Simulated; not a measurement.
GaNH2 at 11 levels of theory: results, times and hardware

GaNH2 has 4 atoms, and is taken here as neutral and with spin multiplicity 1. A run at the CCSDT(Q)/cc-pVTZ level (101 basis functions) needed 8.0 s, on one NVIDIA H100 GPU and 2 threads of an AMD EPYC 7R13 (Zen 3). Every run below took under a minute.

Neighbour distances: Ga–N 1.92 Å, Ga–H 1.56 Å. Single points, run with an electronic-structure code.

Method    Basis                       Energy (hartree)  Correlation energy (hartree)  Wall time  Hardware                                            Notes
PBE       cc-pVTZ (101 functions)     −1980.33923       –                             15 s       1 thread, AMD EPYC 7R13 (Zen 3)                     unrestricted
r²SCAN    cc-pVTZ (101 functions)     −1980.66571       –                             37 s       1 thread, AMD EPYC 7R13 (Zen 3)                     unrestricted
HF        cc-pVTZ (101 functions)     −1978.80958       –                             10 s       1 thread, AMD EPYC 7R13 (Zen 3)                     unrestricted
B3LYP     cc-pVTZ (101 functions)     −1980.75938       –                             11 s       1 thread, AMD EPYC 7R13 (Zen 3)                     unrestricted
PBE0      cc-pVTZ (101 functions)     −1980.38366       –                             10 s       1 thread, AMD EPYC 7R13 (Zen 3)                     unrestricted
ωB97M-V   cc-pVTZ (101 functions)     −1980.56892       –                             41 s       1 thread, AMD EPYC 7R13 (Zen 3)                     unrestricted
B2PLYP    cc-pVTZ (101 functions)     −1980.24366       –                             16 s       1 thread, AMD EPYC 7R13 (Zen 3)                     15 frozen orbitals; unrestricted
RPA@PBE   cc-pVTZ (101 functions)     −1979.19463       −0.43426                      19 s       1 thread, AMD EPYC 7R13 (Zen 3)                     15 frozen orbitals; unrestricted
CCSD(T)   cc-pVTZ (101 functions)     −1979.03253       −0.28051                      6.5 s      1 thread, AMD EPYC 7R13 (Zen 3)                     15 frozen orbitals
CCSD(T)   def2-QZVPP (206 functions)  −1979.05541       −0.29545                      58 s       1 thread, Arm Neoverse V2                           15 frozen orbitals
CCSDT(Q)  cc-pVTZ (101 functions)     −1979.03690       −0.28489                      8.0 s      1 × NVIDIA H100 + 2 threads, AMD EPYC 7R13 (Zen 3)  15 frozen orbitals
CCSDTQ    cc-pVDZ (51 functions)      −1978.89952       −0.23610                      20 s       1 × NVIDIA H100 + 2 threads, AMD EPYC 7R13 (Zen 3)  15 frozen orbitals

No ratio to PBE/cc-pVTZ is drawn for the higher levels, because of different hardware or settings or searches for a lower state. ⟨S²⟩ of the unrestricted determinant reaches 1.00, against 0.00 for a pure spin state. CCSDT(Q)/cc-pVTZ lies 4.37 millihartree below CCSD(T)/cc-pVTZ.

The CCSDT(Q)/cc-pVTZ run was launched with:
    dft run in.yaml --threads 2 --pin off --events-out ev --progress --plain --max-ram 24576MiB --backend cuda --devices 0, --max-vram 18GiB

Each time is the wall time of a single run on a shared host, where other jobs can slow it. Other jobs may have used the GPU too. The program was a development build of December 2026, and later builds may differ in speed. Unless noted, its times include a search for a lower state from other starts. The results hold for the settings shown, and need not be converged.
